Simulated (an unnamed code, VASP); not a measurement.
# ZrTiGe4: results and run times by method

The system is a crystal of composition ZrTiGe4. A relaxation of cell and atoms at the r²SCAN level (12 atoms, 8×6×6 k mesh) finished in 13 min in the unnamed code, on 2 threads of an Intel Xeon Platinum 8259CL (Cascade Lake).

Starting cell: 12 atoms, space group P2/c, edges of 5.148, 6.282 and 6.282 Å, angles of 91°, 90° and 90°, 16.93 Å³ per atom. Relaxation of cell and atoms, computed with the unnamed code. Settings: plane waves to 500 eV with PAW; an 8×6×6 k mesh; no spin polarisation. r²SCAN took 13 min on 2 threads of an Intel Xeon Platinum 8259CL (Cascade Lake). Result: relaxed volume 17.00 Å³/atom, no gap.

Starting cell: 6 atoms, space group F222, edges of 6.423, 5.278 and 5.214 Å, angles of 75.5°, 52.7° and 51.8°, 18.05 Å³ per atom. Relaxation of cell and atoms, computed with VASP 6.6.1. Settings: plane waves to 500 eV with PAW (Ge_d, Ti_sv, Zr_sv); a 4×4×4 k mesh; no spin polarisation; PBE. Result: relaxed volume 17.32 Å³/atom, no gap.

The r²SCAN run was launched with `dft run input.yaml --threads 2 --pin off --max-ram 5120MiB --backend cpu --events-out ev --progress --plain --runs-dir out`.

Each time is the wall time of a single run on a shared host, where other jobs can slow it. The unnamed code was a development build of December 2026, and later builds may differ in speed. The results hold for the settings shown, and need not be converged.
